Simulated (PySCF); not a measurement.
# Timings for C2H2FO3S: PBE and PBE0

C2H2FO3S (SMILES O=S(=O)([O-])C=CF) has 9 atoms, and is taken here with a charge of −1 and with spin multiplicity 1. An NMR calculation at the PBE0/pcSseg-1 level (136 basis functions) finished in 11 s in PySCF, on 1 thread of an Arm Neoverse V1. Every run below took under a minute.

Neighbour distances include: S–O 1.46 Å, C–S 1.82 Å, C–F 1.37 Å, C–C 1.30 Å. NMR calculations, run with PySCF 2.14.0 (with in-house routines). Settings: pcSseg-1 (136 functions); density fitting. Hardware for each run: 1 thread of an Arm Neoverse V1.

| Method | Mean C shielding (ppm) | Mean H shielding (ppm) | HOMO–LUMO gap (eV) | Wall time | Notes |
| --- | --- | --- | --- | --- | --- |
| PBE | 38.0 | 24.94 | 3.99 | 16 s |  |
| PBE0 | 40.1 | 24.98 | 6.58 | 11 s | also field gradients |

No cost ratio is given, since the runs differ in settings.

Each time is the wall time of a single run on a host shared with other jobs, which makes it rough. The results hold for the settings shown, and need not be converged.
